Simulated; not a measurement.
# Timings for C2H6Bi: PBE, PBE0 and more

C2H6Bi (SMILES [CH3][Bi][CH3]) has 9 atoms, and is taken here as neutral and with spin multiplicity 2. A run at the PBE0-D4/def2-SVP level (84 basis functions) needed 8.0 s, on 4 threads of an AMD EPYC (Zen 3). Every run below took under a minute.

Neighbour distances: C–Bi 2.26 Å, C–H 1.09 Å. Single points, run with an electronic-structure code. Settings: unrestricted; core potential. Hardware for each run: 4 threads of an AMD EPYC (Zen 3).

| Method | Basis | Energy (hartree) | Wall time | Notes |
| --- | --- | --- | --- | --- |
| LDA | def2-TZVPP | −293.40871 | 7.8 s |  |
| PBE-D4 | def2-TZVPP | −294.38369 | 9.4 s |  |
| r²SCAN-D4 | def2-TZVPP | −294.51952 | 15 s |  |
| B3LYP-D4 | def2-TZVPP | −294.56198 | 13 s |  |
| PBE0-D4 | def2-SVP (84 functions) | −294.27232 | 8.0 s |  |
| ωB97M-V | def2-TZVPP | −294.34119 | 28 s |  |
| B2PLYP | def2-TZVPP | −294.15985 | 24 s | 6 frozen orbitals |

No ratio to PBE-D4/def2-TZVPP is drawn for the higher levels, because of different settings or searches for a lower state.

The PBE0-D4/def2-SVP run was launched with `dft run input.yaml --threads 4 --pin off --max-ram 10240MiB --backend cpu --events-out ev --progress --plain --runs-dir out`.

Each time is the wall time of a single run on a shared host, where other jobs can slow it. The times of the program are those of a development build of December 2026. Unless noted, its times include a search for a lower state from other starts. Results belong to these settings; their convergence is not shown here.
